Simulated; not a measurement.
# What PBE and PBE0 cost for C4H8O2

C4H8O2 (SMILES CCOC(C)=[O+]) has 14 atoms, and is taken here with a charge of +1 and with spin multiplicity 2. A geometry optimisation at the PBE0-D4/def2-TZVPP level (298 basis functions) needed 3.8 min, on 4 threads of an Arm Neoverse N1.

Neighbour distances at the start: C–O 1.26 to 1.46 Å, C–C 1.50 Å, C–H 1.10 to 1.17 Å. Geometry optimisations, computed with an electronic-structure code. Settings: unrestricted.
- PBE-D4 (def2-SVP, 124 functions): 60 s on 4 threads of an Intel Xeon at 2.5 GHz (Skylake/Cascade Lake); energy −306.77134 hartree
- HF (6-31G*, 106 functions): 2.1 min on 4 threads of an Intel Xeon at 2.5 GHz (Skylake/Cascade Lake); energy −305.56742 hartree
- PBE0-D4 (def2-TZVPP, 298 functions): 3.8 min on 4 threads of an Arm Neoverse N1; energy −307.12756 hartree

No ratio to PBE-D4/def2-SVP is drawn for PBE0-D4/def2-TZVPP, since the runs differ in hardware and settings.

The PBE0-D4/def2-TZVPP run was launched with `dft run input.yaml --threads 4 --pin off --max-ram 10240MiB --backend cpu --events-out ev --progress --plain --runs-dir out`.

Each time is the wall time of a single run on a host shared with other jobs, which makes it rough. The times of the program are those of a development build of December 2026. Unless noted, its times include a search for a lower state from other starts. Results belong to these settings; their convergence is not shown here.
